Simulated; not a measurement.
# Timings for Ga2PH: HF, CCSD(T) and more

Ga2PH has 4 atoms, and is taken here with a charge of +1 and with spin multiplicity 4, which need not be its ground state. A run at the CCSD(T)/cc-pVDZ level (77 basis functions) finished in 24 s, on 1 thread of an Intel Xeon Platinum 8375C (Ice Lake). Every run below took under a minute.

Neighbour distances: Ga–Ga 2.63 Å, Ga–P 2.36 Å, Ga–H 1.85 Å. Single points, run with an electronic-structure code. Settings: cc-pVDZ (77 functions). Each one ran with 1 thread of an Intel Xeon Platinum 8375C (Ice Lake).
- HF (unrestricted): 9.5 s; energy −4187.47451 hartree
- CCSD(T) (33 frozen orbitals; unrestricted): 24 s; energy −4187.68527 hartree, correlation energy −0.21076 hartree
- BCCD(T) (33 frozen orbitals; restricted open-shell): 36 s; energy −4187.68523 hartree, correlation energy −0.22142 hartree

No ratio to HF is drawn for CCSD(T) or BCCD(T), because of different settings or searches for a lower state.

The CCSD(T) run was launched with `dft run in.yaml --threads 1 --pin off --events-out ev --progress --plain --max-ram 2393MiB`.

Times are wall-clock times, each measured once on a shared host, where other jobs can slow it. The program was a development build of December 2026, and later builds may differ in speed. Unless noted, its times include a search for a lower state from other starts. Results belong to these settings; their convergence is not shown here.
